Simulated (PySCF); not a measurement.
# What PBE0 and HSE06 cost for C5H7ClOS

C5H7ClOS (SMILES CCCOC(Cl)=C=S) has 15 atoms, and is taken here as neutral and with spin multiplicity 1. A TDDFT calculation at the HSE06/def2-SVPD level (233 basis functions) needed 47 s in PySCF, on 1 thread of an Intel Xeon 6975P-C (Granite Rapids). Every run below took under a minute.

Neighbour distances include: C–Cl 1.78 Å, C–S 1.56 Å, C–O 1.34 to 1.43 Å, C–C 1.31 to 1.52 Å. TDDFT calculations with polarisability, run with PySCF 2.14.0 (with in-house routines). Settings: density fitting.

| Method | Basis | Lowest singlet excitation (eV) | HOMO–LUMO gap (eV) | Wall time | Hardware | Notes |
| --- | --- | --- | --- | --- | --- | --- |
| B97-2 | 6-311G** (202 functions) | 1.61 | 3.04 | 24 s | 1 thread, Intel Xeon 6975P-C (Granite Rapids) | 3 singlets and 5 triplets |
| HSE06 | def2-SVPD (233 functions) | 1.58 | 2.53 | 47 s | 1 thread, Intel Xeon 6975P-C (Granite Rapids) | 3 singlets |
| PBE0 | def2-SVPD (233 functions) | 1.58 | 3.30 | 22 s | 1 thread, AMD EPYC 9R45 (Zen 5) | 6 singlets and 2 triplets; also fields on a grid |

No ratio to B97-2/6-311G** is drawn for HSE06/def2-SVPD or PBE0/def2-SVPD, since the runs differ in hardware or settings.

Each time is the wall time of a single run on a shared host, where other jobs can slow it. The results hold for the settings shown, and need not be converged.
